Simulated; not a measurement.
# What r²SCAN and CCSD(T) cost for C4H4FNS

C4H4FNS (SMILES Fc1cccn1S) has 11 atoms, and is taken here as neutral and with spin multiplicity 1. A run at the CCSD(T)/def2-SVP level (122 basis functions) finished in 31 s, on 2 threads of an Arm Neoverse V1.

Neighbour distances include: N–S 1.72 Å, C–F 1.33 Å, C–N 1.39 to 1.40 Å, C–C 1.38 to 1.44 Å. Single points, run with an electronic-structure code. Each one ran with 2 threads of an Arm Neoverse V1.
- MP2 (def2-TZVPP, 284 functions; 11 frozen orbitals): 17 s; energy −706.54985 hartree, correlation energy −1.25562 hartree
- CCSD(T) (def2-SVP, 122 functions; 11 frozen orbitals): 31 s; energy −705.87674 hartree, correlation energy −1.07636 hartree

No cost ratio is given, since the runs differ in settings.

Another geometry was used too. Neighbour distances include: N–S 1.72 Å, C–F 1.34 Å, C–N 1.36 to 1.37 Å, C–C 1.36 to 1.41 Å. Single point, computed with an electronic-structure code. Settings: def2-SVP (122 functions); no search from other starts. r²SCAN-D4 took 3.6 s on 2 threads of an Arm Neoverse V1. Result: energy −707.02238 hartree, HOMO–LUMO gap 3.98 eV.

The CCSD(T)/def2-SVP run was launched with `dft run input.yaml --threads 2 --pin off --max-ram 5220MiB --events-out events.jsonl --progress --plain --runs-dir runs`.

Each time is the wall time of a single run on a shared host, where other jobs can slow it. The times of the program are those of a development build of December 2026. Unless noted, its times include a search for a lower state from other starts. Results belong to these settings; their convergence is not shown here.
